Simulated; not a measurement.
# HfNH3: results and run times by method

HfNH3 has 5 atoms, and is taken here with a charge of +1 and with spin multiplicity 4, which need not be its ground state. A run at the CCSDT(Q)/def2-SVP level (61 basis functions) finished in 7.3 min, on 1 thread of an Arm Neoverse N1. Every run below took under ten minutes.

Neighbour distances: Hf–N 2.29 Å, N–H 1.02 Å. Single points, computed with an electronic-structure code. Settings: unrestricted; core potential.

| Method | Basis | Energy (hartree) | Correlation energy (hartree) | Wall time | Hardware | Notes |
| --- | --- | --- | --- | --- | --- | --- |
| PBE | def2-SVP (61 functions) | −104.12978 | – | 37 s | 1 thread, Arm Neoverse N1 |  |
| r²SCAN | def2-SVP (61 functions) | −104.17888 | – | 1.7 min | 1 thread, Arm Neoverse N1 |  |
| HF | def2-SVP (61 functions) | −103.36642 | – | 7.0 s | 1 thread, Arm Neoverse N1 |  |
| B3LYP | def2-SVP (61 functions) | −104.20229 | – | 13 s | 1 thread, Arm Neoverse N1 |  |
| PBE0 | def2-SVP (61 functions) | −104.10984 | – | 13 s | 1 thread, Arm Neoverse N1 |  |
| ωB97M-V | def2-SVP (61 functions) | −104.06997 | – | 70 s | 1 thread, Arm Neoverse N1 |  |
| B2PLYP | def2-SVP (61 functions) | −103.95185 | – | 24 s | 1 thread, Arm Neoverse N1 | 5 frozen orbitals |
| RPA@PBE | def2-SVP (61 functions) | −103.72125 | −0.37272 | 45 s | 1 thread, Arm Neoverse N1 | 5 frozen orbitals |
| CCSD(T) | def2-SVP (61 functions) | −103.59451 | −0.22809 | 1.8 min | 1 thread, Arm Neoverse N1 | 5 frozen orbitals |
| CCSD(T) | def2-TZVPP (129 functions) | −103.72342 | −0.28129 | 2.4 min | 1 × NVIDIA H100 + 2 threads, AMD EPYC 7R13 (Zen 3) | 5 frozen orbitals; also forces |
| CCSDT(Q) | def2-SVP (61 functions) | −103.59527 | −0.22885 | 7.3 min | 1 thread, Arm Neoverse N1 | 5 frozen orbitals |

No ratio to PBE/def2-SVP is drawn for the higher levels, because of different hardware or settings or searches for a lower state. CCSDT(Q)/def2-SVP lies 0.76 millihartree below CCSD(T)/def2-SVP.

The CCSDT(Q)/def2-SVP run was launched with `dft run in.yaml --threads 1 --pin off --events-out ev --progress --plain --max-ram 2393MiB`.

Times are wall-clock times, each measured once on a shared host, where other jobs can slow it. Other jobs may have used the GPU too. The program was a development build of December 2026, and later builds may differ in speed. Unless noted, its times include a search for a lower state from other starts. Results belong to these settings; their convergence is not shown here.
